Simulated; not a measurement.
# How long does CCSD(T) take for CH6BS?

CH6BS has 9 atoms, and is taken here with a charge of +1 and with spin multiplicity 1. A run at the CCSD(T)/def2-TZVPP level (188 basis functions) needed 31 s, on 2 threads of an Arm Neoverse V2.

Neighbour distances: C–S 1.80 Å, S–H 1.35 to 1.36 Å, C–H 1.09 Å, B–H 1.21 Å. No bond of normal length joins BH and CH5S, which come within 2.83 Å. Single points, run with an electronic-structure code. Settings: def2-TZVPP (188 functions). Hardware for each run: 2 threads of an Arm Neoverse V2.

| Method | Energy (hartree) | Correlation energy (hartree) | HOMO–LUMO gap (eV) | Wall time | Notes |
| --- | --- | --- | --- | --- | --- |
| PBE-D4 | −464.06931 | – | – | 1.5 s |  |
| r²SCAN-D4 | −464.26761 | – | – | 3.3 s |  |
| B3LYP-D4 | −464.38658 | – | – | 2.4 s |  |
| PBE0-D4 | −464.11912 | – | 4.73 | 2.2 s |  |
| ωB97M-V | −464.27692 | – | – | 7.0 s |  |
| CCSD(T) | −463.72188 | −0.51385 | – | 31 s | 7 frozen orbitals |

At the same numerical settings on the same kind of machine, r²SCAN-D4 took about 2.2 times as long as PBE-D4, ωB97M-V about 4.7 times and CCSD(T) about 21 times.

The CCSD(T) run was launched with `dft run in.yaml --threads 2 --pin off --events-out ev --progress --plain --max-ram 4352MiB`.

Each time is the wall time of a single run on a shared host, where other jobs can slow it. The program was a development build of December 2026, and later builds may differ in speed. Unless noted, its times include a search for a lower state from other starts. The results hold for the settings shown, and need not be converged.
